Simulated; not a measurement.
# What PBE and HSE06 cost for WB17N18

The system is a supercell of composition WB17N18 with a charge of +3 per cell. A run at the HSE06 level (36 atoms, 1×1×1 shifted k mesh) needed 17 s, on 8 threads of an Arm Neoverse V1, building on an earlier run. Every run below took under a minute.

Cell: 36 atoms, edges of 7.465, 7.465 and 6.495 Å, angles of 90°, 90° and 120°, 8.71 Å³ per atom. Single points with forces, computed with an electronic-structure code. Settings: a 1×1×1 shifted k mesh; no spin polarisation. Hardware for each run: 8 threads of an Arm Neoverse V1.
- PBE (plane waves to 550 eV with PAW (an earlier set)): 2.7 s; gap 1.43 eV, largest force 0.019 eV/Å
- r²SCAN (plane waves to 500 eV with PAW (an earlier set)): 3.8 s; gap 1.63 eV, largest force 0.783 eV/Å
- HSE06 (plane waves to 420 eV with PAW (an earlier set); started from an earlier run; also populations and analysis of states): 17 s; gap 2.48 eV, largest force 1.332 eV/Å

No ratio to PBE is drawn for r²SCAN or HSE06, since the runs differ in settings.

The HSE06 run was launched with `dft run input.yaml --threads 8 --pin off --max-ram 19783MiB --backend cpu --events-out ev --progress --plain --runs-dir out`.

Times are wall-clock times, each measured once on a shared host, where other jobs can slow it. The program was a development build of December 2026, and later builds may differ in speed. Gaps lie between the cell's highest filled and lowest empty level on the k mesh. The 1×1×1 mesh is coarse, and a denser one would cost more. Results belong to these settings; their convergence is not shown here.
